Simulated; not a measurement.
# Timings for SrSb2O4: PBEsol and r²SCAN

The system is a crystal of composition SrSb2O4. A relaxation of cell and atoms at the r²SCAN+rVV10 level (7 atoms, 6×6×6 k mesh) needed 67 s, on 4 threads of an Arm Neoverse V1. Every run below took under five minutes.

Starting cell: 7 atoms, space group I-4, edges of 6.505 Å, angles of 129.7°, 129.7° and 73.9°, 22.70 Å³ per atom. Relaxation of cell and atoms, run with an electronic-structure code. Settings: plane waves to 500 eV with PAW; a 6×6×6 k mesh; no spin polarisation. r²SCAN+rVV10 took 67 s on 4 threads of an Arm Neoverse V1. Result: relaxed volume 22.63 Å³/atom, gap 0.15 eV.

Starting cell: 7 atoms, space group I-4, edges of 6.167 Å, angles of 129.8°, 129.8° and 73.7°, 19.29 Å³ per atom. Relaxation of cell and atoms, run with an electronic-structure code. Settings: plane waves to 420 eV with PAW; a 6×6×6 k mesh; no spin polarisation. PBEsol took 51 s on 4 threads of an Arm Neoverse V1. Result: relaxed volume 22.68 Å³/atom, gap 0.23 eV.

The r²SCAN+rVV10 run was launched with `dft run input.yaml --threads 4 --pin off --max-ram 4608MiB --backend cpu --events-out ev --progress --plain --runs-dir out`.

Times are wall-clock times, each measured once on a host shared with other jobs, which makes it rough. The program was a development build of December 2026, and later builds may differ in speed. Gaps are read on the k mesh, which can miss the band edges. The results hold for the settings shown, and need not be converged.
